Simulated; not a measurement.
The cost of calculations on CH5OSi

CH5OSi has 8 atoms, and is taken here as neutral and with spin multiplicity 2. A run at the CCSD(T)/def2-TZVPP level (174 basis functions) took 51 s, on 4 threads of an Arm Neoverse V1. Every run below took under a minute.

Neighbour distances: C–O 1.20 Å, Si–H 1.48 to 1.49 Å, C–H 1.11 Å. No bond of normal length joins CH2O and SiH3, which come within 2.48 Å. Single points, run with an electronic-structure code. Settings: unrestricted. Hardware for each run: 4 threads of an Arm Neoverse V1.

Method     Basis                       Energy (hartree)  Correlation energy (hartree)  Wall time  Notes
LDA        def2-TZVPP (174 functions)  −403.67405        –                             0.95 s
PBE-D4     def2-TZVPP (174 functions)  −405.50289        –                             1.5 s
B97M-V     def2-TZVPP (174 functions)  −405.68842        –                             6.5 s
r²SCAN-D4  def2-TZVPP (174 functions)  −405.69766        –                             3.1 s
HF         STO-3G (24 functions)       −399.62731        –                             0.10 s
B3LYP-D4   def2-TZVPP (174 functions)  −405.82532        –                             1.9 s
PBE0-D4    def2-TZVPP (174 functions)  −405.53389        –                             2.0 s
ωB97M-V    def2-TZVPP (174 functions)  −405.70933        –                             5.5 s
PBE-QIDH   def2-TZVPP (174 functions)  −405.42622        –                             3.1 s      7 frozen orbitals
MP2        def2-QZVPP (334 functions)  −405.11904        −0.55025                      13 s       7 frozen orbitals
RPA@PBE    def2-TZVPP (174 functions)  −405.40633        −0.89294                      3.2 s      7 frozen orbitals
CCSD(T)    def2-TZVPP (174 functions)  −405.12401        −0.56959                      51 s       7 frozen orbitals

No ratio to PBE-D4/def2-TZVPP is drawn for the higher levels, because of different settings or searches for a lower state. ⟨S²⟩ of the unrestricted determinant reaches 0.98, against 0.75 for a pure spin state.

The CCSD(T)/def2-TZVPP run was launched with:
    dft run in.yaml --threads 4 --pin off --events-out ev --progress --plain --max-ram 9574MiB

Times are wall-clock times, each measured once on a shared host, where other jobs can slow it. The program was a development build of December 2026, and later builds may differ in speed. Unless noted, its times include a search for a lower state from other starts. Results belong to these settings; their convergence is not shown here.
